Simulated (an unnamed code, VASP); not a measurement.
# How long does r²SCAN take for LuGe2?

The system is a crystal of composition LuGe2. A run at the r²SCAN level (6 atoms, 5×5×5 k mesh) needed 11 min in VASP, with 1 MPI rank on an Intel Xeon.

Starting cell: 6 atoms, space group Cmcm, edges of 4.010, 8.135 and 3.873 Å, angles of 90°, 90° and 75.7°, 20.40 Å³ per atom. Relaxation of cell and atoms, computed with the unnamed code. Further output: DOS, Bader charges, populations and fields on a grid. Settings: plane waves to 420 eV with fully relativistic PAW; a 5×5×5 k mesh; noncollinear spin; started from an earlier run; PBE+SOC. Result: relaxed volume 20.12 Å³/atom, no gap.

Another cell: 6 atoms, space group Cmcm, edges of 3.959, 8.049 and 3.866 Å, angles of 90°, 90° and 75.8°, 19.90 Å³ per atom. Single point with forces, stress and fields on a grid, run with VASP 6.6.1. Settings: plane waves to 520 eV with PAW (Ge_d, Lu); a 5×5×5 k mesh; no spin polarisation. r²SCAN took 11 min with 1 MPI rank on an Intel Xeon. Result: no gap, pressure 0.3 GPa, largest force 0.026 eV/Å.

The time of r²SCAN includes a first step with PBE, which took 3.1 min.

Each step of the r²SCAN run was launched with `mpirun -np 1 vasp_std > vasp.out`.

Each time is the wall time of a single run on a shared host, where other jobs can slow it. The unnamed code was a development build of December 2026. The results hold for the settings shown, and need not be converged.
